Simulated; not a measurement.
# What HF and r²SCAN cost for C2HFZn

C2HFZn has 5 atoms, and is taken here as neutral and with spin multiplicity 1. A run at the r²SCAN-D4/def2-SVP level (78 basis functions) took 2.1 s, on 1 thread of an Arm Neoverse V2. Every run below took under ten seconds.

Neighbour distances: Zn–C 2.26 Å, C–F 1.31 Å, C–C 1.23 Å, C–H 1.07 Å. Single points, computed with an electronic-structure code. Each one ran with 1 thread of an Arm Neoverse V2.
- r²SCAN-D4 (def2-SVP, 78 functions; no search from other starts): 2.1 s; energy −1955.41818 hartree
- HF (STO-3G, 34 functions): 1.8 s; energy −1930.45872 hartree

No cost ratio is given, since the runs differ in settings.

The r²SCAN-D4/def2-SVP run was launched with `dft run input.yaml --threads 1 --pin off --max-ram 2610MiB --events-out events.jsonl --progress --plain --runs-dir runs`.

Times are wall-clock times, each measured once on a host shared with other jobs, which makes it rough. The program was a development build of December 2026, and later builds may differ in speed. Unless noted, its times include a search for a lower state from other starts. Results belong to these settings; their convergence is not shown here.
